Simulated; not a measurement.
# The cost of calculations on C3H2Al

C3H2Al (SMILES [C-]1=[C]2[CH2][Al]12) has 6 atoms, and is taken here with a charge of −1 and with spin multiplicity 1. A run at the CCSD(T)/def2-SVPD level (100 basis functions) finished in 8.1 s, on 1 thread of an Arm Neoverse V1. Every run below took under ten seconds.

Neighbour distances: Al–C 2.04 to 2.20 Å, C–C 1.28 to 1.42 Å, C–H 1.10 Å. Single points, run with an electronic-structure code. Each one ran with 1 thread of an Arm Neoverse V1.

| Method | Basis | Energy (hartree) | Correlation energy (hartree) | HOMO–LUMO gap (eV) | Wall time | Notes |
| --- | --- | --- | --- | --- | --- | --- |
| PBE0 | def2-TZVPD (172 functions) | −357.67579 | – | 4.30 | 6.0 s | also forces |
| MP2 | def2-TZVPPD (193 functions) | −357.19277 | −0.54979 | – | 6.9 s | 8 frozen orbitals |
| CCSD(T) | def2-SVPD (100 functions) | −356.95441 | −0.52168 | – | 8.1 s | 8 frozen orbitals |

No ratio to PBE0/def2-TZVPD is drawn for MP2/def2-TZVPPD or CCSD(T)/def2-SVPD, since the runs differ in settings.

Another geometry was used too. Neighbour distances: Al–C 2.11 to 2.24 Å, C–C 1.27 to 1.44 Å, C–H 1.11 Å. Single point, computed with an electronic-structure code. Settings: def2-SVPD (100 functions); no search from other starts. r²SCAN-D4 took 3.0 s on 1 thread of an Arm Neoverse V1. Result: energy −357.62571 hartree.

The CCSD(T)/def2-SVPD run was launched with `dft run input.yaml --threads 1 --pin off --max-ram 2610MiB --events-out events.jsonl --progress --plain --runs-dir runs`.

Times are wall-clock times, each measured once on a host shared with other jobs, which makes it rough. The program was a development build of December 2026, and later builds may differ in speed. Unless noted, its times include a search for a lower state from other starts. The results hold for the settings shown, and need not be converged.
